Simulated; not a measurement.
# The cost of calculations on Ba3Sn5

The system is a crystal of composition Ba3Sn5. A relaxation of cell and atoms at the r²SCAN level (16 atoms, 5×5×3 k mesh) finished in 3.1 min, on 6 threads of an Intel Xeon Platinum 8488C (Sapphire Rapids). Every run below took under ten minutes.

Starting cell: 16 atoms, space group Cmcm, edges of 7.100, 7.100 and 11.176 Å, angles of 90°, 90° and 78.5°, 34.51 Å³ per atom. Relaxations of cell and atoms, computed with an electronic-structure code. Settings: no spin polarisation.

| Method | Basis | k mesh | Relaxed volume (Å³/atom) | Gap (eV) | Wall time | Hardware |
| --- | --- | --- | --- | --- | --- | --- |
| PBE | PAW, 420 eV | 6×6×4 | 35.70 | none | 7.0 min | 4 threads, AMD EPYC 7R43 (Zen 3) |
| r²SCAN | PAW (an earlier set), 500 eV | 5×5×3 | 35.62 | none | 3.1 min | 6 threads, Intel Xeon Platinum 8488C (Sapphire Rapids) |

No ratio is drawn from the two times, since the runs differ in hardware and settings.

The r²SCAN run was launched with `dft run input.yaml --threads 6 --pin off --max-ram 14336MiB --backend cpu --events-out ev --progress --plain --runs-dir out`.

Times are wall-clock times, each measured once on a host shared with other jobs, which makes it rough. The program was a development build of December 2026, and later builds may differ in speed. Results belong to these settings; their convergence is not shown here.
